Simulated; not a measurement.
# How long does CCSD(T) take for C2FOS?

C2FOS (SMILES [O-]C(F)=C=S) has 5 atoms, and is taken here with a charge of −1 and with spin multiplicity 3, which need not be its ground state. A run at the CCSD(T)/def2-SVPD level (113 basis functions) took 28 s, on 2 threads of an Intel Xeon at 2.7 GHz. Every run below took under a minute.

Neighbour distances: C–S 1.65 Å, C–F 1.49 Å, C–O 1.23 Å, C–C 1.40 Å. Single points, computed with an electronic-structure code. Settings: unrestricted. Hardware for each run: 2 threads of an Intel Xeon at 2.7 GHz.
- MP2 (def2-TZVPPD, 205 functions; 9 frozen orbitals): 14 s; energy −648.59882 hartree, correlation energy −0.93552 hartree
- CCSD(T) (def2-SVPD, 113 functions; 9 frozen orbitals): 28 s; energy −648.05881 hartree, correlation energy −0.81698 hartree

No cost ratio is given, since the runs differ in settings.

Another geometry was used too. Neighbour distances: C–S 1.65 Å, C–F 1.48 Å, C–O 1.23 Å, C–C 1.39 Å. Single point, computed with an electronic-structure code. Settings: def2-TZVPD (200 functions); unrestricted. PBE0 took 8.7 s on 2 threads of an Intel Xeon at 2.7 GHz. Result: energy −649.16854 hartree.

The CCSD(T)/def2-SVPD run was launched with `dft run input.yaml --threads 2 --pin off --max-ram 4350MiB --events-out events.jsonl --progress --plain --runs-dir runs`.

Times are wall-clock times, each measured once on a shared host, where other jobs can slow it. The times of the program are those of a development build of December 2026. Unless noted, its times include a search for a lower state from other starts. The results hold for the settings shown, and need not be converged.
